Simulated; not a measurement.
# WN2H4O2 at 3 levels of theory: results, times and hardware

WN2H4O2 has 9 atoms, and is taken here as neutral and with spin multiplicity 3, which need not be its ground state. A run at the PBE0-D4/def2-TZVP level (188 basis functions) needed 17 s, on 4 threads of an Arm Neoverse V1.

Neighbour distances: W–O 1.72 Å, W–N 1.96 Å, N–H 1.02 Å. Single points, computed with an electronic-structure code. Settings: def2-TZVP (188 functions); unrestricted; no search from other starts; core potential. Hardware for each run: 4 threads of an Arm Neoverse V1.

| Method | Energy (hartree) | Wall time | Notes |
| --- | --- | --- | --- |
| PBE-D4 | −329.37635 | 7.0 s | started from an earlier run |
| r²SCAN-D4 | −329.50778 | 28 s | started from an earlier run |
| PBE0-D4 | −329.28988 | 17 s |  |

No ratio to PBE-D4 is drawn for r²SCAN-D4 or PBE0-D4, because of different settings or a start from an earlier run.

The PBE0-D4 run was launched with `dft run in.yaml --threads 4 --pin off --events-out ev --progress --plain --max-ram 3916MiB`.

Times are wall-clock times, each measured once on a shared host, where other jobs can slow it. The program was a development build of December 2026, and later builds may differ in speed. Results belong to these settings; their convergence is not shown here.
